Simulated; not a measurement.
# PHF2: results and run times by method

PHF2 has 4 atoms, and is taken here with a charge of +1 and with spin multiplicity 2. A run at the CCSD(T)/def2-TZVPP level (118 basis functions) finished in 20 s, on one NVIDIA H100 GPU and 2 threads of an AMD EPYC 7R13 (Zen 3). Every run below took under five minutes.

Neighbour distances: P–F 1.62 Å, P–H 1.42 Å. Single points, run with an electronic-structure code. Settings: STO-3G (20 functions); unrestricted. Each run used 1 thread of an Arm Neoverse V1.

| Method | Energy (hartree) | Correlation energy (hartree) | Wall time | Notes |
| --- | --- | --- | --- | --- |
| PBE | −534.22019 | – | 2.0 s |  |
| revPBE | −534.46252 | – | 2.0 s |  |
| r²SCAN | −534.50858 | – | 4.8 s |  |
| HF | −533.26013 | – | 0.20 s |  |
| HSE06 | −534.26842 | – | 2.4 s |  |
| PBE0 | −534.28078 | – | 1.9 s |  |
| ωB97M-V | −534.60505 | – | 28 s |  |
| B2PLYP | −534.19911 | – | 2.8 s | 7 frozen orbitals |
| MP2 | −533.34685 | −0.08672 | 0.26 s | 7 frozen orbitals |
| RPA@PBE | −533.46566 | −0.26102 | 2.9 s | 7 frozen orbitals |
| CCSD(T) | −533.38614 | −0.12602 | 0.42 s | 7 frozen orbitals |
| CCSDT | −533.38938 | −0.12926 | 1.1 s | 7 frozen orbitals |
| CCSDT(Q) | −533.39000 | −0.12987 | 1.6 s | 7 frozen orbitals |
| CCSDTQ | −533.38973 | −0.12960 | 1.8 min | 7 frozen orbitals |
| full CI | −533.38968 | – | 1.9 s | 7 frozen orbitals |

No ratio to PBE is drawn for the higher levels, because of different settings or searches for a lower state. CCSDTQ lies 3.59 millihartree below CCSD(T).

Another geometry was used too. Neighbour distances: P–F 1.63 Å, P–H 1.40 Å. Single points, run with an electronic-structure code. Settings: unrestricted.

| Method | Basis | Energy (hartree) | Correlation energy (hartree) | Wall time | Hardware | Notes |
| --- | --- | --- | --- | --- | --- | --- |
| PBE | def2-QZVPP (214 functions) | −541.03271 | – | 10 s | 1 thread, Arm Neoverse V2 |  |
| CCSD(T) | def2-TZVPP (118 functions) | −540.57728 | −0.67447 | 20 s | 1 × NVIDIA H100 + 2 threads, AMD EPYC 7R13 (Zen 3) | 7 frozen orbitals |
| CCSDT(Q) | cc-pVDZ (51 functions) | −540.30857 | −0.52381 | 9.5 s | 1 × NVIDIA H100 + 2 threads, AMD EPYC 7R13 (Zen 3) | 7 frozen orbitals |

No ratio to PBE/def2-QZVPP is drawn for CCSD(T)/def2-TZVPP or CCSDT(Q)/cc-pVDZ, since the runs differ in hardware and settings.

The CCSD(T)/def2-TZVPP run was launched with `dft run in.yaml --threads 2 --pin off --events-out ev --progress --plain --max-ram 24576MiB --backend cuda --devices 0, --max-vram 18GiB`.

Each time is the wall time of a single run on a shared host, where other jobs can slow it. Other jobs may have used the GPU too. The times of the program are those of a development build of December 2026. Unless noted, its times include a search for a lower state from other starts. Results belong to these settings; their convergence is not shown here.
